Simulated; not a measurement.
How long does PBE0 take for C4H3Br?

C4H3Br (SMILES C#CC=CBr) has 8 atoms, and is taken here as neutral and with spin multiplicity 3, which need not be its ground state. A run at the PBE0/def2-TZVPD level (232 basis functions) needed 28 s, on 2 threads of an Intel Xeon at 2.5 GHz (Skylake/Cascade Lake). Every run below took under a minute.

Neighbour distances: C–Br 1.88 Å, C–C 1.21 to 1.42 Å, C–H 1.07 to 1.10 Å. Single point, computed with an electronic-structure code. Settings: def2-TZVPD (232 functions); unrestricted. PBE0 took 28 s on 2 threads of an Intel Xeon at 2.5 GHz (Skylake/Cascade Lake). Result: energy −2727.74005 hartree.

Another geometry was used too. Neighbour distances: C–Br 1.89 Å, C–C 1.20 to 1.41 Å, C–H 1.05 to 1.08 Å. Single point, run with an electronic-structure code. Settings: def2-SVP (103 functions); unrestricted; no search from other starts. r²SCAN-D4 took 7.6 s on 2 threads of an Intel Xeon at 2.5 GHz (Skylake/Cascade Lake). Result: energy −2727.64311 hartree.

The PBE0/def2-TZVPD run was launched with:
    dft run input.yaml --threads 2 --pin off --max-ram 5220MiB --events-out events.jsonl --progress --plain --runs-dir runs

Each time is the wall time of a single run on a shared host, where other jobs can slow it. The times of the program are those of a development build of December 2026. Unless noted, its times include a search for a lower state from other starts. Results belong to these settings; their convergence is not shown here.
